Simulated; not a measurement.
# K2NaYBr6 at 3 levels of theory: results, times and hardware

The system is a crystal of composition K2NaYBr6. A run at the r²SCAN level (10 atoms, 3×3×3 k mesh) took 13 s, on 1 thread of an Arm Neoverse V2.

Cell: 10 atoms, space group Fm-3m, edges of 8.027 Å, angles of 60°, 36.57 Å³ per atom. Single points with forces, stress, Bader charges and fields on a grid, run with an electronic-structure code. Settings: plane waves to 420 eV with PAW; a 4×4×4 k mesh; no spin polarisation. Each one ran with 2 threads of an Arm Neoverse V1.

| Method | Gap (eV) | Pressure (GPa) | Largest force (eV/Å) | Wall time |
| --- | --- | --- | --- | --- |
| LDA | 3.56 | −2.3 | 0.204 | 28 s |
| PBE | 3.93 | −0.1 | 0.045 | 30 s |

No cost ratio is given, since the runs differ in settings.

Another cell: 10 atoms, space group Fm-3m, edges of 7.857 Å, angles of 60°, 34.29 Å³ per atom. Single point with forces and stress, computed with an electronic-structure code. Settings: plane waves to 500 eV with PAW; a 3×3×3 k mesh; no spin polarisation. r²SCAN took 13 s on 1 thread of an Arm Neoverse V2. Result: gap 4.72 eV, pressure 1.0 GPa, largest force 0.412 eV/Å.

The r²SCAN run was launched with `dft run input.yaml --threads 1 --pin off --max-ram 2560MiB --backend cpu --events-out ev --progress --plain --runs-dir out`.

Each time is the wall time of a single run on a shared host, where other jobs can slow it. The times of the program are those of a development build of December 2026. Gaps are read on the k mesh, which can miss the band edges. Results belong to these settings; their convergence is not shown here.
